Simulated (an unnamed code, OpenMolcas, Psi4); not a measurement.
# Timings for CH6GeO: PBE, CCSD(T) and more

CH6GeO has 9 atoms, and is taken here with a charge of +1 and with spin multiplicity 2. A run at the CCSD(T)/cc-pVDZ level (85 basis functions) took 73 s in the unnamed code, on 1 thread of an Arm Neoverse V2.

Neighbour distances: Ge–O 1.78 Å, C–O 1.41 Å, Ge–H 1.53 to 1.54 Å, C–H 1.09 to 1.10 Å. Single points, computed with the unnamed code. Settings: cc-pVDZ (85 functions); unrestricted. Each run used 1 thread of an Arm Neoverse V2.

| Method | Energy (hartree) | Correlation energy (hartree) | Wall time | Notes |
| --- | --- | --- | --- | --- |
| PBE | −2193.08283 | – | 13 s |  |
| SVWN5 | −2189.44024 | – | 7.2 s |  |
| r²SCAN | −2193.46599 | – | 29 s |  |
| HF | −2191.22586 | – | 6.3 s |  |
| B3LYP | −2193.58729 | – | 14 s |  |
| PBE0 | −2193.14279 | – | 15 s |  |
| ωB97M-V | −2193.35350 | – | 2.0 min |  |
| PBE-QIDH | −2192.71097 | – | 20 s | 11 frozen orbitals |
| MP2 | −2191.62941 | −0.40355 | 5.7 s | 11 frozen orbitals |
| RPA@PBE | −2191.91982 | −0.76833 | 21 s | 11 frozen orbitals |
| CCSD(T) | −2191.69771 | −0.47185 | 73 s | 11 frozen orbitals |

No ratio to PBE is drawn for the higher levels, because of different settings or searches for a lower state. MP2 gives 86 % of the correlation energy of CCSD(T).

The geometry is the same as above. Single points, run with OpenMolcas 26.06. Settings: cc-pVDZ (85 functions). Hardware for each run: 1 thread of an Intel Xeon 6975P-C (Granite Rapids).

| Method | Energy (hartree) | Notes |
| --- | --- | --- |
| PBE | −2193.08282 | unrestricted |
| r²SCAN | −2193.46588 | unrestricted |
| HF | −2191.22586 | unrestricted |
| B3LYP | −2193.58729 | unrestricted |
| CCSD(T) | −2191.69774 | 11 frozen orbitals; restricted open-shell |

The geometry is the same as above. Single points, run with Psi4 1.11. Settings: cc-pVDZ (85 functions); unrestricted. Hardware for each run: 1 thread of an Intel Xeon Platinum 8259CL (Cascade Lake).

| Method | Energy (hartree) |
| --- | --- |
| M06-L | −2193.47308 |
| BHLYP | −2193.45152 |

The CCSD(T) (unnamed code) run was launched with `dft run in.yaml --threads 1 --pin off --max-ram 3480MiB --events-out events.jsonl --progress --plain --runs-dir runs`.

Each time is the wall time of a single run on a host shared with other jobs, which makes it rough. The unnamed code was a development build of December 2026, and later builds may differ in speed. Unless noted, its times include a search for a lower state from other starts. Results belong to these settings; their convergence is not shown here.
